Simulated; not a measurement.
# The cost of calculations on C2H3AlFN

C2H3AlFN (SMILES [CH3][Al]([F])[C]#N) has 8 atoms, and is taken here as neutral and with spin multiplicity 3, which need not be its ground state. A run at the CCSD(T)/cc-pVDZ level (89 basis functions) took 2.6 min, on 1 thread of an Arm Neoverse V2. Every run below took under ten minutes.

Neighbour distances: Al–F 1.64 Å, Al–C 1.92 to 1.93 Å, C–N 1.15 Å, C–H 1.09 Å. Single points, computed with an electronic-structure code. Settings: cc-pVDZ (89 functions); unrestricted. Each one ran with 1 thread of an Arm Neoverse V2.

| Method | Energy (hartree) | Correlation energy (hartree) | Wall time | Notes |
| --- | --- | --- | --- | --- |
| SVWN5 | −472.06102 | – | 12 s |  |
| revPBE | −474.80747 | – | 27 s |  |
| r²SCAN | −474.78266 | – | 99 s |  |
| HF | −473.22291 | – | 27 s |  |
| B3LYP | −474.93812 | – | 72 s |  |
| HSE06 | −474.53274 | – | 58 s |  |
| ωB97M-V | −474.82483 | – | 5.0 min |  |
| B2PLYP | −474.58636 | – | 50 s | 9 frozen orbitals |
| MP2 | −473.82047 | −0.59757 | 26 s | 9 frozen orbitals |
| RPA@PBE | −474.17166 | −1.09454 | 46 s | 9 frozen orbitals |
| CCSD(T) | −473.88647 | −0.66357 | 2.6 min | 9 frozen orbitals |

No ratio to SVWN5 is drawn for the higher levels, because of different settings or searches for a lower state. MP2 gives 90 % of the correlation energy of CCSD(T).

The CCSD(T) run was launched with `dft run input.yaml --threads 1 --pin off --max-ram 2610MiB --events-out events.jsonl --progress --plain --runs-dir runs`.

Each time is the wall time of a single run on a shared host, where other jobs can slow it. The program was a development build of December 2026, and later builds may differ in speed. Unless noted, its times include a search for a lower state from other starts. The results hold for the settings shown, and need not be converged.
